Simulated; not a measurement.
The cost of calculations on C5H11

C5H11 has 16 atoms, and is taken here with a charge of +1 and with spin multiplicity 1. A run at the r²SCAN-D4/def2-SVP level (125 basis functions) finished in 2.5 s, on 2 threads of an Arm Neoverse V1.

Neighbour distances: C–C 1.48 to 1.53 Å, C–H 1.09 to 1.23 Å. Single points, run with an electronic-structure code. Each run used 2 threads of an Arm Neoverse V1.

Method     Basis                     Energy (hartree)  Wall time  Notes
r²SCAN-D4  def2-SVP (125 functions)  −196.55724        2.5 s      no search from other starts
HF         STO-3G (36 functions)     −193.16974        0.20 s

No ratio is drawn from the two times, since the runs differ in settings.

The r²SCAN-D4/def2-SVP run was launched with:
    dft run input.yaml --threads 2 --pin off --max-ram 4350MiB --events-out events.jsonl --progress --plain --runs-dir runs

Each time is the wall time of a single run on a shared host, where other jobs can slow it. The times of the program are those of a development build of December 2026. Unless noted, its times include a search for a lower state from other starts. Results belong to these settings; their convergence is not shown here.
